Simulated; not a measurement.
# The cost of calculations on C8H7O

C8H7O (SMILES [O+]#CCc1ccccc1) has 16 atoms, and is taken here with a charge of +1 and with spin multiplicity 1. A run at the CCSD(T)/def2-SVP level (161 basis functions) finished in 68 s, on 4 threads of an Arm Neoverse V1. Every run below took under five minutes.

Neighbour distances: C–O 1.12 Å, C–C 1.40 to 1.53 Å, C–H 1.09 to 1.11 Å. Single points, run with an electronic-structure code. Each run used 4 threads of an Arm Neoverse V1.

| Method | Basis | Energy (hartree) | Correlation energy (hartree) | Wall time | Notes |
| --- | --- | --- | --- | --- | --- |
| MP2 | def2-TZVPP (377 functions) | −383.21860 | −1.46275 | 14 s | 9 frozen orbitals |
| CCSD(T) | def2-SVP (161 functions) | −382.63348 | −1.30695 | 68 s | 9 frozen orbitals |

No cost ratio is given, since the runs differ in settings.

Another geometry was used too. Neighbour distances: C–O 1.13 Å, C–C 1.38 to 1.55 Å, C–H 1.08 to 1.09 Å. Single point, computed with an electronic-structure code. Settings: def2-SVP (161 functions); no search from other starts. r²SCAN-D4 took 2.6 s on 4 threads of an Arm Neoverse V1. Result: energy −383.48552 hartree.

The CCSD(T)/def2-SVP run was launched with `dft run input.yaml --threads 4 --pin off --max-ram 7830MiB --events-out events.jsonl --progress --plain --runs-dir runs`.

Each time is the wall time of a single run on a host shared with other jobs, which makes it rough. The program was a development build of December 2026, and later builds may differ in speed. Unless noted, its times include a search for a lower state from other starts. The results hold for the settings shown, and need not be converged.
